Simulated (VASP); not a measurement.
# Timings for Zn16H4O18: PBE and r²SCAN

The system is a slab of composition Zn16H4O18. A run at the r²SCAN level (38 atoms, 3×4×1 k mesh) finished in 2.6 h in VASP, with 1 MPI rank on an AMD EPYC (Zen 5).

Cell: 38 atoms, edges of 6.466, 5.220 and 25.000 Å, angles of 90°. Single point with forces and stress, run with VASP 6.6.1. Settings: plane waves to 580 eV with PAW (H, O, Zn); a 3×4×1 k mesh; no spin polarisation. r²SCAN took 2.6 h with 1 MPI rank on an AMD EPYC (Zen 5). Result: gap 1.01 eV, largest force 1.935 eV/Å.

The forces show that the atoms are well away from equilibrium. The time of r²SCAN includes a first step with PBE, which took 51 min.

Another structure of this composition: 38 atoms, edges of 6.574, 5.305 and 25.000 Å, angles of 90°. Single point with forces, stress and fields on a grid, run with VASP 6.6.1. Settings: plane waves to 520 eV with PAW (H, O, Zn); a 3×4×1 k mesh; no spin polarisation. PBE took 55 min with 1 MPI rank on an Intel Xeon. Result: gap 0.61 eV, largest force 1.825 eV/Å.

The forces show that the atoms are well away from equilibrium.

Each step of the r²SCAN run was launched with `mpirun -np 1 vasp_std > vasp.out`.

Each time is the wall time of a single run on a shared host, where other jobs can slow it. Gaps lie between the cell's highest filled and lowest empty level on the k mesh. The results hold for the settings shown, and need not be converged.
